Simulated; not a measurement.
The cost of calculations on C5H5N3

C5H5N3 (SMILES N#CC1=CC(N)=C1N) has 13 atoms, and is taken here as neutral and with spin multiplicity 1. A run at the CCSD(T)/def2-SVP level (137 basis functions) finished in 26 s, on 2 threads of an Intel Xeon Gold 6455B (Sapphire Rapids). Every run below took under a minute.

Neighbour distances: C–N 1.18 to 1.39 Å, C–C 1.37 to 1.57 Å, N–H 1.01 to 1.02 Å, C–H 1.09 Å. Single points, run with an electronic-structure code. Each one ran with 2 threads of an Intel Xeon Gold 6455B (Sapphire Rapids).

Method   Basis                       Energy (hartree)  Correlation energy (hartree)  Wall time  Notes
MP2      def2-TZVPP (318 functions)  −356.95700        −1.37226                      11 s       8 frozen orbitals
CCSD(T)  def2-SVP (137 functions)    −356.39317        −1.21402                      26 s       8 frozen orbitals

No cost ratio is given, since the runs differ in settings.

Another geometry was used too. Neighbour distances: C–N 1.16 to 1.39 Å, C–C 1.35 to 1.58 Å, N–H 1.01 Å, C–H 1.07 Å. Single point, run with an electronic-structure code. Settings: def2-SVP (137 functions); no search from other starts. r²SCAN-D4 took 1.4 s on 2 threads of an Intel Xeon Gold 6455B (Sapphire Rapids). Result: energy −357.18218 hartree, HOMO–LUMO gap 0.87 eV.

The CCSD(T)/def2-SVP run was launched with:
    dft run input.yaml --threads 2 --pin off --max-ram 5220MiB --events-out events.jsonl --progress --plain --runs-dir runs

Each time is the wall time of a single run on a host shared with other jobs, which makes it rough. The times of the program are those of a development build of December 2026. Unless noted, its times include a search for a lower state from other starts. The results hold for the settings shown, and need not be converged.
